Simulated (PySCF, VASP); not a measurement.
# Timings for SiO: PBE, G₀W₀@PBE0 and more

The system is SiO in a periodic box.

Cell: 2 atoms, edges of 11.000, 10.000 and 10.000 Å, angles of 90°. Single points, computed with PySCF 2.14.0. Settings: Gaussian basis pob-tzvp-rev2 (all-electron); a 1×1×1 k mesh; no spin polarisation; integrals read from an earlier run. Each run used 2 threads of an Intel Xeon at 2.7 GHz.

| Method | Gap (eV) | Correlation energy (eV/atom) | Notes |
| --- | --- | --- | --- |
| RPA@PBE | – | −5.414 | 6 frozen bands; includes a second solve with a finite-size correction |
| G₀W₀@PBE0 | 12.11 | – | 6 frozen bands |

The 12.11 eV of G₀W₀@PBE0 is a quasiparticle gap; its starting point has 7.09 eV.

The cell is the same as above. Single points with forces and stress, computed with VASP 6.6.1. Settings: plane waves to 520 eV with PAW (O, Si); a 1×1×1 k mesh; no spin polarisation. Each one ran with 1 MPI rank on an Intel Xeon 6975P-C (Granite Rapids).

| Method | Gap (eV) | Largest force (eV/Å) | Wall time | Notes |
| --- | --- | --- | --- | --- |
| PBE | 4.58 | 1.144 | 48 s |  |
| B3LYP-D3(BJ) | 6.37 | 0.230 | 3.6 min | also fields on a grid |

No cost ratio is given, since the runs differ in settings. From PBE to B3LYP-D3(BJ) the gap goes from 4.58 to 6.37 eV. The time of B3LYP-D3(BJ) includes a first step with PBE, which took 39 s.

The starting cell is the same as above. Relaxation of the atoms, computed with VASP 6.6.1. Settings: plane waves to 520 eV with PAW (O, Si); a 1×1×1 k mesh; no spin polarisation. r²SCAN-D4 took 6.3 min with 1 MPI rank on an Intel Xeon 6975P-C (Granite Rapids). Result: gap 5.02 eV.

The G₀W₀@PBE0 run was launched with `OMP_NUM_THREADS=2 python -u run.py > log`.

Each time is the wall time of a single run on a shared host, where other jobs can slow it. Gaps lie between the cell's highest filled and lowest empty level on the k mesh. The results hold for the settings shown, and need not be converged.
